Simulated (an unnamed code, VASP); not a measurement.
# RbH3O2 at 2 levels of theory: results, times and hardware

The system is a crystal of composition RbH3O2. A relaxation of cell and atoms at the r²SCAN+rVV10 level (6 atoms, 6×6×6 k mesh) needed 55 min in VASP, with 1 MPI rank on an Intel Xeon Platinum 8481C (Sapphire Rapids).

Starting cell: 6 atoms, space group Immm, edges of 4.557 Å, angles of 105.5°, 119.3° and 104°, 11.87 Å³ per atom. Relaxation of cell and atoms, computed with VASP 6.6.1. Settings: plane waves to 660 eV with PAW (H, O, Rb_sv); a 6×6×6 k mesh; no spin polarisation. r²SCAN+rVV10 took 55 min with 1 MPI rank on an Intel Xeon Platinum 8481C (Sapphire Rapids). Result: relaxed volume 11.62 Å³/atom, gap 3.46 eV.

The time of r²SCAN+rVV10 includes a first relaxation with PBE, which took 12 min.

Starting cell: 6 atoms, space group Imm2, edges of 4.574 Å, angles of 122.2°, 116.5° and 91.3°, 11.36 Å³ per atom. Relaxation of cell and atoms, run with the unnamed code. Settings: plane waves to 420 eV with PAW; a 6×6×6 k mesh; no spin polarisation. PBEsol result: relaxed volume 11.87 Å³/atom, gap 3.11 eV.

Each step of the r²SCAN+rVV10 run was launched with `mpirun -np 1 vasp_std > vasp.out`.

Times are wall-clock times, each measured once on a shared host, where other jobs can slow it. Gaps are read on the k mesh, which can miss the band edges. The results hold for the settings shown, and need not be converged.
